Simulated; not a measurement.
# Timings for C3H4F3: HF and r²SCAN

C3H4F3 (SMILES F[CH+]C(F)CF) has 10 atoms, and is taken here with a charge of +1 and with spin multiplicity 1. A run at the r²SCAN-D4/def2-SVP level (104 basis functions) took 1.4 s, on 2 threads of an Intel Xeon Platinum 8488C (Sapphire Rapids). Every run below took under ten seconds.

Neighbour distances: C–F 1.27 to 1.34 Å, C–C 1.43 to 1.64 Å, C–H 1.10 to 1.11 Å. Single points, run with an electronic-structure code. Hardware for each run: 2 threads of an Intel Xeon Platinum 8488C (Sapphire Rapids).
- r²SCAN-D4 (def2-SVP, 104 functions; no search from other starts): 1.4 s; energy −415.34509 hartree, HOMO–LUMO gap 3.22 eV
- HF (STO-3G, 34 functions): 0.28 s; energy −408.34418 hartree

No cost ratio is given, since the runs differ in settings.

The r²SCAN-D4/def2-SVP run was launched with `dft run input.yaml --threads 2 --pin off --max-ram 4350MiB --events-out events.jsonl --progress --plain --runs-dir runs`.

Each time is the wall time of a single run on a host shared with other jobs, which makes it rough. The times of the program are those of a development build of December 2026. Unless noted, its times include a search for a lower state from other starts. Results belong to these settings; their convergence is not shown here.
